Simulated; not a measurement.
What PBE and PBE0 cost for C2H9GeN

C2H9GeN has 13 atoms, and is taken here as neutral and with spin multiplicity 3, which need not be its ground state. A run at the PBE0-D4/def2-TZVP level (195 basis functions) needed 6.0 s, on 4 threads of an Arm Neoverse V1. Every run below took under ten seconds.

Neighbour distances include: Ge–N 1.84 Å, Ge–C 1.95 Å, C–N 1.44 Å, Ge–H 1.54 to 1.55 Å. Single points, run with an electronic-structure code. Settings: def2-TZVP (195 functions); unrestricted; no search from other starts. Each one ran with 4 threads of an Arm Neoverse V1.

Method     Energy (hartree)  Wall time  Notes
PBE-D4     −2212.74446       3.9 s      started from an earlier run
r²SCAN-D4  −2213.14845       8.0 s      started from an earlier run
PBE0-D4    −2212.81340       6.0 s

No ratio to PBE-D4 is drawn for r²SCAN-D4 or PBE0-D4, because of different settings or a start from an earlier run.

The PBE0-D4 run was launched with:
    dft run in.yaml --threads 4 --pin off --events-out ev --progress --plain --max-ram 3916MiB

Times are wall-clock times, each measured once on a host shared with other jobs, which makes it rough. The times of the program are those of a development build of December 2026. Results belong to these settings; their convergence is not shown here.
